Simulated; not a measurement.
Timings for CH2FSSn: HF and r²SCAN

CH2FSSn (SMILES F[CH]=[Sn][SH]) has 6 atoms, and is taken here as neutral and with spin multiplicity 2. A run at the r²SCAN-D4/def2-SVP level (82 basis functions) needed 9.3 s, on 1 thread of an AMD EPYC (Zen 3).

Neighbour distances include: Sn–S 2.44 Å, Sn–C 2.19 Å, C–F 1.34 Å, S–H 1.33 Å. Single points, run with an electronic-structure code. Settings: unrestricted. Hardware for each run: 1 thread of an AMD EPYC (Zen 3).

Method     Basis                    Energy (hartree)  Wall time  Notes
r²SCAN-D4  def2-SVP (82 functions)  −751.36103        9.3 s      no search from other starts; core potential
HF         STO-3G (48 functions)    −6493.03466       11 s

No ratio is drawn from the two times, since the runs differ in settings.

The r²SCAN-D4/def2-SVP run was launched with:
    dft run input.yaml --threads 1 --pin off --max-ram 2610MiB --events-out events.jsonl --progress --plain --runs-dir runs

Times are wall-clock times, each measured once on a host shared with other jobs, which makes it rough. The times of the program are those of a development build of December 2026. Unless noted, its times include a search for a lower state from other starts. The results hold for the settings shown, and need not be converged.
